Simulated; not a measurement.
# The cost of calculations on ThH3

The system is a crystal of composition ThH3. A run at the HSE06 level (4 atoms, 8×8×8 k mesh) needed 63 s, on 4 threads of an Arm Neoverse V1. Every run below took under five minutes.

Cell: 4 atoms, space group I4/mmm, edges of 4.119 Å, angles of 129.3°, 129.3° and 74.5°, 10.19 Å³ per atom. Single points with forces, stress and populations, computed with an electronic-structure code. Settings: plane waves to 420 eV with PAW; an 8×8×8 k mesh; no spin polarisation. Each run used 4 threads of an Arm Neoverse V1.
- PBE (also fields on a grid): 0.98 s; no gap, pressure −0.2 GPa
- HF (also DOS): 86 s; no gap, pressure 11.0 GPa
- HSE06 (also DOS and fields on a grid): 63 s; no gap, pressure −1.2 GPa

No ratio to PBE is drawn for HSE06, since the runs differ in settings.

The starting cell is the same as above. Relaxation at fixed volume, computed with an electronic-structure code. Settings: plane waves to 500 eV with PAW; a 10×10×10 k mesh; no spin polarisation. r²SCAN took 9.7 s on 4 threads of an Arm Neoverse V1. Result: no gap.

The HSE06 run was launched with `dft run input.yaml --threads 4 --pin off --max-ram 6144MiB --backend cpu --events-out ev --progress --plain --runs-dir out`.

Each time is the wall time of a single run on a host shared with other jobs, which makes it rough. The times of the program are those of a development build of December 2026. Results belong to these settings; their convergence is not shown here.
